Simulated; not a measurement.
# The cost of calculations on CrAl3

The system is a crystal of composition CrAl3. A relaxation of cell and atoms at the r²SCAN level (4 atoms, 18×18×18 k mesh) needed 11 min, on 1 thread of an Arm Neoverse V1.

Starting cell: 4 atoms, space group I4/mmm, edges of 4.836 Å, angles of 133.7°, 133.7° and 67.5°, 14.51 Å³ per atom. Relaxations of cell and atoms, computed with an electronic-structure code. Further output: populations. Settings: an 18×18×18 k mesh; spin-polarised.

| Method | Basis | Relaxed volume (Å³/atom) | Gap (eV) | Net moment (μB) | Wall time | Hardware |
| --- | --- | --- | --- | --- | --- | --- |
| PBE-D3(BJ) | PAW, 420 eV | 13.82 | none | 0.98 | 4.2 min | 1 thread, Arm Neoverse V2 |
| r²SCAN | PAW, 500 eV | 14.55 | none | 2.11 | 11 min | 1 thread, Arm Neoverse V1 |

No cost ratio is given, since the runs differ in hardware and settings.

The r²SCAN run was launched with `dft run input.yaml --threads 1 --pin off --max-ram 3072MiB --backend cpu --events-out ev --progress --plain --runs-dir out`.

Each time is the wall time of a single run on a shared host, where other jobs can slow it. The program was a development build of December 2026, and later builds may differ in speed. With spin, its times can include a search for a lower state. Some runs may not have reached the lowest state. The results hold for the settings shown, and need not be converged.
